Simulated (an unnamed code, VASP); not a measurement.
# What PBE and HSE06 cost for RaH2

The system is a periodic cell of composition RaH2. A run at the HSE06 level (3 atoms, 6×6×6 k mesh) needed 18 min in VASP, with 1 MPI rank on an Intel Xeon.

Cell: 3 atoms, edges of 4.632 Å, angles of 120°, 120° and 90.1°, 23.44 Å³ per atom. Single points with forces and stress, run with VASP 6.6.1. Settings: a 6×6×6 k mesh; no spin polarisation. Hardware for each run: 1 MPI rank on an Intel Xeon.
- PBE (plane waves to 500 eV with PAW (H, Ra_sv); also fields on a grid): 34 s; gap 1.63 eV, pressure −0.1 GPa
- HSE06 (plane waves to 400 eV with PAW (H, Ra_sv)): 18 min; gap 2.51 eV, pressure −0.5 GPa

No ratio is drawn from the two times, since the runs differ in settings. The time of HSE06 includes a first step with PBE, which took 20 s.

The cell is the same as above. Single points with forces, stress and populations, computed with the unnamed code. Settings: plane waves to 600 eV with PAW; an 8×8×8 k mesh; no spin polarisation. Each run used 2 threads of an Arm Neoverse V1.
- LDA: gap 1.19 eV, pressure −1.9 GPa
- r²SCAN (also fields on a grid): gap 1.92 eV, pressure 0.0 GPa

The gap is 0.73 eV wider with r²SCAN than with LDA.

Each step of the HSE06 run was launched with `mpirun -np 1 vasp_std > vasp.out`.

Each time is the wall time of a single run on a host shared with other jobs, which makes it rough. Gaps are read on the k mesh, which can miss the band edges. Results belong to these settings; their convergence is not shown here.
